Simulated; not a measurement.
# Timings for InSi2H3OF2: HF and r²SCAN

InSi2H3OF2 has 9 atoms, and is taken here as neutral and with spin multiplicity 1. A run at the r²SCAN-D4/def2-SVP level (119 basis functions) needed 1.9 s, on 2 threads of an Intel Xeon Platinum 8375C (Ice Lake).

Neighbour distances include: In–Si 2.87 Å, In–F 2.28 Å, Si–F 1.65 Å, Si–O 1.58 to 1.68 Å. Single points, computed with an electronic-structure code. Each one ran with 2 threads of an Intel Xeon Platinum 8375C (Ice Lake).

| Method | Basis | Energy (hartree) | HOMO–LUMO gap (eV) | Wall time | Notes |
| --- | --- | --- | --- | --- | --- |
| r²SCAN-D4 | def2-SVP (119 functions) | −1045.50048 | 3.29 | 1.9 s | no search from other starts; core potential |
| HF | STO-3G (63 functions) | −6525.73921 | – | 0.72 s |  |

No ratio is drawn from the two times, since the runs differ in settings.

The r²SCAN-D4/def2-SVP run was launched with `dft run input.yaml --threads 2 --pin off --max-ram 4350MiB --events-out events.jsonl --progress --plain --runs-dir runs`.

Each time is the wall time of a single run on a shared host, where other jobs can slow it. The times of the program are those of a development build of December 2026. Unless noted, its times include a search for a lower state from other starts. Results belong to these settings; their convergence is not shown here.
